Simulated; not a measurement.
# MoS4 at 3 levels of theory: results, times and hardware

MoS4 has 5 atoms, and is taken here with a charge of −2 and with spin multiplicity 3, which need not be its ground state. A run at the PBE0-D4/def2-TZVPD level (224 basis functions) finished in 2.2 min, on 4 threads of an Arm Neoverse V2.

Neighbour distances: Mo–S 2.21 Å. Single points, run with an electronic-structure code. Settings: def2-TZVPD (224 functions); unrestricted; no search from other starts; core potential. Hardware for each run: 4 threads of an Arm Neoverse V2.

| Method | Energy (hartree) | Wall time | Notes |
| --- | --- | --- | --- |
| PBE-D4 | −1660.58723 | 12 s | started from an earlier run |
| r²SCAN-D4 | −1661.14899 | 45 s | started from an earlier run |
| PBE0-D4 | −1660.63516 | 2.2 min |  |

No ratio to PBE-D4 is drawn for r²SCAN-D4 or PBE0-D4, because of different settings or a start from an earlier run. The highest filled level lies above zero in at least one run, where the extra charge is then held only by the finite basis.

The PBE0-D4 run was launched with `dft run in.yaml --threads 4 --pin off --events-out ev --progress --plain --max-ram 3916MiB`.

Times are wall-clock times, each measured once on a host shared with other jobs, which makes it rough. The program was a development build of December 2026, and later builds may differ in speed. The results hold for the settings shown, and need not be converged.
